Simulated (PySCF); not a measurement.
# C2H11OPSi2 at 2 levels of theory: results, times and hardware

C2H11OPSi2 (SMILES CCO[SiH2][SiH2]P) has 17 atoms, and is taken here as neutral and with spin multiplicity 1. An NMR calculation at the PBE0/pcSseg-1 level (178 basis functions) finished in 24 s in PySCF, on 1 thread of an Arm Neoverse V1.

Neighbour distances include: Si–P 2.24 Å, Si–Si 2.31 Å, Si–O 1.62 Å, C–O 1.40 Å. NMR calculations with field gradients, computed with PySCF 2.14.0 (with in-house routines). Settings: pcSseg-1 (178 functions); density fitting. Hardware for each run: 1 thread of an Arm Neoverse V1.

| Method | Mean C shielding (ppm) | Mean H shielding (ppm) | HOMO–LUMO gap (eV) | Wall time | Notes |
| --- | --- | --- | --- | --- | --- |
| PBE0 | 143.9 | 28.90 | 6.65 | 24 s |  |
| mPW1PW91 | 143.2 | 28.89 | 6.84 | 25 s | continuum solvent, dichloromethane |

No ratio is drawn from the two times, since the runs differ in settings.

Times are wall-clock times, each measured once on a shared host, where other jobs can slow it. Results belong to these settings; their convergence is not shown here.
